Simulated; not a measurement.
# C2H7NOSi2 at 8 levels of theory: results, times and hardware

C2H7NOSi2 (SMILES [SiH3][SiH]1N=CCO1) has 13 atoms, and is taken here as neutral and with spin multiplicity 1. A run at the CCSD(T)/def2-TZVPP level (306 basis functions) needed 11 s, on one NVIDIA H100 GPU and 2 threads of an AMD EPYC 7R13 (Zen 3). Every run below took under a minute.

Neighbour distances include: Si–Si 2.34 Å, Si–O 1.67 Å, Si–N 1.76 Å, C–O 1.41 Å. Single points, computed with an electronic-structure code. Each one ran with one NVIDIA H100 GPU and 2 threads of an AMD EPYC 7R13 (Zen 3).

| Method | Basis | Energy (hartree) | Correlation energy (hartree) | HOMO–LUMO gap (eV) | Dipole (D) | Wall time | Notes |
| --- | --- | --- | --- | --- | --- | --- | --- |
| PBE-D4 | def2-TZVPP (306 functions) | −788.97354 | – | 4.27 | 1.66 | 11 s | also forces |
| r²SCAN-D4 | def2-TZVPP (306 functions) | −789.34962 | – | 4.75 | 1.72 | 10 s | also forces |
| PBE0-D4 | def2-TZVPP (306 functions) | −789.04057 | – | 6.69 | – | 9.0 s |  |
| ωB97M-V | def2-TZVPP (306 functions) | −789.39265 | – | 10.96 | 1.74 | 11 s | also forces |
| ωB97X-V | def2-TZVPP (306 functions) | −789.36055 | – | 11.28 | – | 9.5 s |  |
| B2PLYP | def2-TZVPP (306 functions) | −789.11030 | – | – | – | 7.5 s | 14 frozen orbitals |
| MP2 | def2-QZVPP (578 functions) | −788.21822 | −1.06024 | – | – | 10 s | 14 frozen orbitals |
| CCSD(T) | def2-TZVPP (306 functions) | −788.21466 | −1.08440 | – | – | 11 s | 14 frozen orbitals |

No ratio to PBE-D4/def2-TZVPP is drawn for the higher levels, because of different settings or a GPU on a shared host.

The CCSD(T)/def2-TZVPP run was launched with `dft run in.yaml --threads 2 --pin off --events-out ev --progress --plain --max-ram 32768MiB --backend cuda --devices 0, --max-vram 18GiB`.

Times are wall-clock times, each measured once on a host shared with other jobs, which makes it rough. Other jobs may have used the GPU too. The program was a development build of December 2026, and later builds may differ in speed. Unless noted, its times include a search for a lower state from other starts. Results belong to these settings; their convergence is not shown here.
